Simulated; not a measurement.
# The cost of calculations on Na3PSe3

The system is a crystal of composition Na3PSe3. A run at the r²SCAN level (7 atoms, 6×6×6 k mesh) took 44 s, on 1 thread of an Arm Neoverse V2. Every run below took under a minute.

Cell: 7 atoms, space group R3m, edges of 6.471 Å, angles of 111.9°, 26.85 Å³ per atom. Single points, run with an electronic-structure code. Settings: a 6×6×6 k mesh; no spin polarisation. Each one ran with 1 thread of an Arm Neoverse V2.

| Method | Basis | Gap (eV) | Pressure (GPa) | Largest force (eV/Å) | Wall time | Notes |
| --- | --- | --- | --- | --- | --- | --- |
| PBE | PAW, 420 eV | 1.68 | – | – | 44 s | started from an earlier run; also analysis of states |
| r²SCAN | PAW, 500 eV | 2.04 | −1.0 | 0.177 | 44 s | also forces and stress |

No cost ratio is given, since the runs differ in settings.

The r²SCAN run was launched with `dft run input.yaml --threads 1 --pin off --max-ram 2560MiB --backend cpu --events-out ev --progress --plain --runs-dir out`.

Times are wall-clock times, each measured once on a shared host, where other jobs can slow it. The times of the program are those of a development build of December 2026. Gaps are read on the k mesh, which can miss the band edges. Results belong to these settings; their convergence is not shown here.
